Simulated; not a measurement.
# The cost of calculations on CH4AlCl2F

CH4AlCl2F has 9 atoms, and is taken here as neutral and with spin multiplicity 1. A run at the CCSD(T)/def2-TZVPP level (244 basis functions) needed 2.3 min, on 4 threads of an Arm Neoverse V1.

Neighbour distances: Al–Cl 2.08 Å, Al–F 1.64 Å, C–H 1.09 to 1.10 Å. No bond of normal length joins AlCl2F and CH4, which come within 2.27 Å. Single points, computed with an electronic-structure code. Each one ran with 4 threads of an Arm Neoverse V1.

| Method | Basis | Energy (hartree) | Correlation energy (hartree) | HOMO–LUMO gap (eV) | Wall time | Notes |
| --- | --- | --- | --- | --- | --- | --- |
| BLYP-D4 | def2-TZVPP (244 functions) | −1303.48419 | – | – | 1.9 s |  |
| PBE-D4 | def2-TZVPP (244 functions) | −1302.84266 | – | – | 1.9 s |  |
| B97M-V | def2-TZVPP (244 functions) | −1303.18086 | – | – | 9.5 s |  |
| r²SCAN-D4 | def2-TZVPP (244 functions) | −1303.36185 | – | – | 4.4 s |  |
| HF | STO-3G (41 functions) | −1286.16009 | – | – | 0.15 s |  |
| B3LYP-D4 | def2-TZVPP (244 functions) | −1303.57776 | – | – | 2.9 s |  |
| PBE0-D4 | def2-TZVPP (244 functions) | −1302.95048 | – | 8.85 | 3.3 s |  |
| ωB97M-V | def2-TZVPP (244 functions) | −1303.39918 | – | – | 9.0 s |  |
| PBE-QIDH | def2-TZVPP (244 functions) | −1302.68048 | – | – | 5.5 s | 17 frozen orbitals |
| MP2 | def2-QZVPP (444 functions) | −1301.90214 | −0.98136 | – | 19 s | 17 frozen orbitals |
| RPA@PBE | def2-TZVPP (244 functions) | −1302.27947 | −1.45753 | – | 4.7 s | 17 frozen orbitals |
| CCSD(T) | def2-TZVPP (244 functions) | −1301.86342 | −0.98273 | – | 2.3 min | 17 frozen orbitals |

On like hardware and at like settings, PBE-QIDH/def2-TZVPP took about 2.9 times as long as PBE-D4/def2-TZVPP, RPA@PBE/def2-TZVPP about 2.5 times and CCSD(T)/def2-TZVPP about 71 times. No ratio to PBE-D4/def2-TZVPP is drawn for MP2/def2-QZVPP, since the runs differ in settings.

The CCSD(T)/def2-TZVPP run was launched with `dft run in.yaml --threads 4 --pin off --events-out ev --progress --plain --max-ram 9574MiB`.

Times are wall-clock times, each measured once on a shared host, where other jobs can slow it. The times of the program are those of a development build of December 2026. Unless noted, its times include a search for a lower state from other starts. The results hold for the settings shown, and need not be converged.
